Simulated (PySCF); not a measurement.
# C3H4O2 at 3 levels of theory: results, times and hardware

C3H4O2 (SMILES [C]1=[O+]CCO1) has 9 atoms, and is taken here with a charge of +1 and with spin multiplicity 2. A run at the PBE0-D3(BJ)/def2-TZVP level (179 basis functions) took 9.9 s in PySCF, on 1 thread of an Arm Neoverse V1. Every run below took under a minute.

Neighbour distances: C–O 1.24 to 1.50 Å, C–C 1.54 Å, C–H 1.10 Å. Single points, run with PySCF 2.14.0 (with in-house routines). Settings: def2-TZVP (179 functions); unrestricted; density fitting. Each one ran with 1 thread of an Arm Neoverse V1.

| Method | Energy (hartree) | Wall time |
| --- | --- | --- |
| PBE-D3(BJ) | −266.58313 | 16 s |
| HF | −265.41494 | 4.2 s |
| PBE0-D3(BJ) | −266.58863 | 9.9 s |

With matching settings and hardware, PBE0-D3(BJ) took about 0.63 times as long as PBE-D3(BJ). A ratio under one can come from fewer iterations or a quieter host.

Each time is the wall time of a single run on a host shared with other jobs, which makes it rough. Results belong to these settings; their convergence is not shown here.
